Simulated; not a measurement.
# C5H8ClF at 3 levels of theory: results, times and hardware

C5H8ClF (SMILES FC1(Cl)CCCC1) has 15 atoms, and is taken here as neutral and with spin multiplicity 1. A run at the CCSD(T)/def2-SVP level (142 basis functions) took 26 s, on 4 threads of an Arm Neoverse V1. Every run below took under a minute.

Neighbour distances: C–Cl 1.80 Å, C–F 1.38 Å, C–C 1.52 to 1.56 Å, C–H 1.10 Å. Single points, computed with an electronic-structure code. Each one ran with 4 threads of an Arm Neoverse V1.

| Method | Basis | Energy (hartree) | Correlation energy (hartree) | Wall time | Notes |
| --- | --- | --- | --- | --- | --- |
| MP2 | def2-TZVPP (340 functions) | −754.35222 | −1.28568 | 8.4 s | 11 frozen orbitals |
| CCSD(T) | def2-SVP (142 functions) | −753.68485 | −1.11364 | 26 s | 11 frozen orbitals |

No ratio is drawn from the two times, since the runs differ in settings.

Another geometry was used too. Neighbour distances: C–Cl 1.79 Å, C–F 1.37 Å, C–C 1.52 to 1.54 Å, C–H 1.09 Å. Single point, run with an electronic-structure code. Settings: def2-SVP (142 functions); no search from other starts. r²SCAN-D4 took 1.9 s on 4 threads of an Arm Neoverse V1. Result: energy −754.84456 hartree.

The CCSD(T)/def2-SVP run was launched with `dft run input.yaml --threads 4 --pin off --max-ram 7830MiB --events-out events.jsonl --progress --plain --runs-dir runs`.

Each time is the wall time of a single run on a shared host, where other jobs can slow it. The times of the program are those of a development build of December 2026. Unless noted, its times include a search for a lower state from other starts. Results belong to these settings; their convergence is not shown here.
